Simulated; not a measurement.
# CH2Cl2FGe: results and run times by method

CH2Cl2FGe has 7 atoms, and is taken here with a charge of +1 and with spin multiplicity 1. A run at the CCSD(T)/def2-SVP level (106 basis functions) finished in 6.0 s, on 2 threads of an Intel Xeon 6975P-C (Granite Rapids).

Neighbour distances: Ge–Cl 2.12 Å, C–Cl 1.81 Å, C–F 1.38 Å, C–H 1.10 Å. No bond of normal length joins CH2ClF and GeCl, which come within 2.49 Å. Single points, computed with an electronic-structure code. Each run used 2 threads of an Intel Xeon 6975P-C (Granite Rapids).
- MP2 (def2-TZVPP, 222 functions; 21 frozen orbitals): 4.2 s; energy −3133.70096 hartree, correlation energy −1.00545 hartree
- CCSD(T) (def2-SVP, 106 functions; 21 frozen orbitals): 6.0 s; energy −3132.78947 hartree, correlation energy −0.84587 hartree

No cost ratio is given, since the runs differ in settings.

The CCSD(T)/def2-SVP run was launched with `dft run input.yaml --threads 2 --pin off --max-ram 4350MiB --events-out events.jsonl --progress --plain --runs-dir runs`.

Each time is the wall time of a single run on a host shared with other jobs, which makes it rough. The program was a development build of December 2026, and later builds may differ in speed. Unless noted, its times include a search for a lower state from other starts. The results hold for the settings shown, and need not be converged.
